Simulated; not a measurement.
# Timings for Li8H8: PBE, CCSD(T) and more

Li8H8 has 16 atoms, and is taken here with a charge of +1 and with spin multiplicity 2. A run at the CCSD(T)/def2-TZVP level (160 basis functions) needed 7.2 min, on 4 threads of an Arm Neoverse V1, building on an earlier run. Every run below took under ten minutes.

Neighbour distances: Li–Li 2.51 to 3.07 Å, Li–H 1.76 to 1.89 Å. Single points, computed with an electronic-structure code. Settings: def2-TZVP (160 functions); unrestricted; no search from other starts; started from an earlier run. Each run used 4 threads of an Arm Neoverse V1.

| Method | Energy (hartree) | Correlation energy (hartree) | Wall time | Notes |
| --- | --- | --- | --- | --- |
| BLYP-D4 | −64.83960 | – | 3.4 s |  |
| PBE-D4 | −64.65635 | – | 3.1 s |  |
| B97M-V | −65.12344 | – | 16 s |  |
| r²SCAN-D4 | −64.82049 | – | 7.0 s |  |
| HF | −64.14126 | – | 1.7 s |  |
| PBE0-D4 | −64.70225 | – | 4.2 s |  |
| r²SCANh-D4 | −64.81873 | – | 8.0 s |  |
| ωB97M-V | −64.75951 | – | 15 s |  |
| PBE-QIDH | −64.70514 | – | 5.5 s | no frozen orbitals |
| RPA@PBE | −65.07184 | −0.96543 | 6.5 s | no frozen orbitals |
| CCSD(T) | −64.66004 | −0.51878 | 7.2 min | no frozen orbitals |

No ratio to PBE-D4 is drawn for the higher levels, because of different settings or a start from an earlier run.

The CCSD(T) run was launched with `dft run in.yaml --threads 4 --pin off --events-out ev --progress --plain --max-ram 3916MiB`.

Each time is the wall time of a single run on a shared host, where other jobs can slow it. The program was a development build of December 2026, and later builds may differ in speed. Results belong to these settings; their convergence is not shown here.
